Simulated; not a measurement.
# What revPBE and PBE0 cost for C2H8OSiTe

C2H8OSiTe (SMILES OC([TeH])C[SiH3]) has 13 atoms, and is taken here as neutral and with spin multiplicity 1. A geometry optimisation at the PBE0-D4/def2-SVP level (126 basis functions) needed 70 s, on 2 threads of an Intel Xeon Platinum 8488C (Sapphire Rapids). Every run below took under five minutes.

Neighbour distances at the start include: C–Te 2.14 Å, Si–C 1.89 Å, C–O 1.37 Å, C–C 1.49 Å. Geometry optimisations, run with an electronic-structure code. Settings: def2-SVP (126 functions); core potential. Hardware for each run: 2 threads of an Intel Xeon Platinum 8488C (Sapphire Rapids).

| Method | Energy (hartree) | Dipole (D) | Wall time |
| --- | --- | --- | --- |
| revPBE | −713.45909 | 1.40 | 41 s |
| PBE0-D4 | −713.24505 | 1.44 | 70 s |

No cost ratio is given, since the runs differ in settings.

The PBE0-D4 run was launched with `dft run input.yaml --threads 2 --pin off --max-ram 3072MiB --backend cpu --events-out ev --progress --plain --runs-dir out`.

Each time is the wall time of a single run on a shared host, where other jobs can slow it. The times of the program are those of a development build of December 2026. Unless noted, its times include a search for a lower state from other starts. Results belong to these settings; their convergence is not shown here.
